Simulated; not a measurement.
# What PBE and r²SCAN cost for Mo32Si

The system is a supercell of composition Mo32Si. A run at the r²SCAN level (33 atoms, 2×2×2 k mesh) took 8.6 s, on one NVIDIA H100 GPU and 2 threads of an AMD EPYC 7R13 (Zen 3). Every run below took under a minute.

Cell: 33 atoms, edges of 8.942 Å, angles of 60°, 15.32 Å³ per atom. Single points with forces, computed with an electronic-structure code. Settings: no spin polarisation. Hardware for each run: one NVIDIA H100 GPU and 2 threads of an AMD EPYC 7R13 (Zen 3).

| Method | Basis | k mesh | Gap (eV) | Largest force (eV/Å) | Wall time |
| --- | --- | --- | --- | --- | --- |
| PBE | PAW (an earlier set), 420 eV | 4×4×4 | none | 0.315 | 10 s |
| r²SCAN | PAW (an earlier set), 500 eV | 2×2×2 | none | 0.089 | 8.6 s |

No ratio is drawn from the two times, since the runs differ in settings.

Times are wall-clock times, each measured once on a host shared with other jobs, which makes it rough. Other jobs may have used the GPU too. The program was a development build of December 2026, and later builds may differ in speed. The results hold for the settings shown, and need not be converged.
